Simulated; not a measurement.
# C3H9Cl4NTi: results and run times by method

C3H9Cl4NTi has 18 atoms, and is taken here as neutral and with spin multiplicity 1. A run at the CCSD(T)/def2-TZVPP level finished in 63 s, on one NVIDIA H100 GPU and 4 threads of an AMD EPYC 7R13 (Zen 3). Every run below took under five minutes.

Neighbour distances: Ti–Cl 2.19 to 2.20 Å, Ti–N 2.41 Å, C–N 1.47 Å, C–H 1.10 to 1.11 Å. Single points, run with an electronic-structure code. Settings: def2-TZVPP. Each run used one NVIDIA H100 GPU and 4 threads of an AMD EPYC 7R13 (Zen 3).

| Method | Energy (hartree) | Dipole (D) | Wall time | Notes |
| --- | --- | --- | --- | --- |
| LDA | −2855.63563 | 4.89 | 4.1 s | also forces |
| PBE-D4 | −2863.98932 | 4.89 | 4.4 s | also forces |
| B97M-V | −2864.48180 | 4.95 | 6.7 s | also forces |
| r²SCAN-D4 | −2864.93077 | 5.10 | 4.0 s | also forces |
| B3LYP-D4 | −2865.27803 | 5.09 | 5.3 s | also forces |
| PBE0-D4 | −2864.15821 | 5.13 | 6.2 s | also forces |
| ωB97M-V | −2864.91202 | 5.11 | 6.9 s | also forces |
| PBE-QIDH | −2863.67677 | – | 5.2 s |  |
| MP2 | −2862.03700 | – | 3.2 s |  |
| CCSD(T) | −2862.21936 | – | 63 s |  |

No ratio to PBE-D4 is drawn for the higher levels, because of different settings or a GPU on a shared host.

Times are wall-clock times, each measured once on a host shared with other jobs, which makes it rough. Other jobs may have used the GPU too. The times of the program are those of a development build of December 2026. Unless noted, its times include a search for a lower state from other starts. Results belong to these settings; their convergence is not shown here.
